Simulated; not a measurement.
# NaLa2TaO6 at 2 levels of theory: results, times and hardware

The system is a crystal of composition NaLa2TaO6. A run at the r²SCAN level (20 atoms, 5×4×3 k mesh) finished in 91 s, on 1 thread of an Intel Xeon Platinum 8488C (Sapphire Rapids). Every run below took under five minutes.

Cell: 20 atoms, space group P2_1/c, edges of 5.724, 6.021 and 9.991 Å, angles of 90°, 124° and 90°, 14.28 Å³ per atom. Single points with forces, stress, populations and field gradients, run with an electronic-structure code. Settings: a 5×4×3 k mesh; no spin polarisation. Each one ran with 1 thread of an Intel Xeon Platinum 8488C (Sapphire Rapids).
- PBE (plane waves to 420 eV with PAW; also fields on a grid): 63 s; gap 4.02 eV, pressure −0.3 GPa, largest force 0.101 eV/Å
- r²SCAN (plane waves to 500 eV with PAW): 91 s; gap 4.52 eV, pressure −3.3 GPa, largest force 0.384 eV/Å

No cost ratio is given, since the runs differ in settings.

The r²SCAN run was launched with `dft run input.yaml --threads 1 --pin off --max-ram 2560MiB --backend cpu --events-out ev --progress --plain --runs-dir out`.

Each time is the wall time of a single run on a host shared with other jobs, which makes it rough. The program was a development build of December 2026, and later builds may differ in speed. Gaps are read on the k mesh, which can miss the band edges. The results hold for the settings shown, and need not be converged.
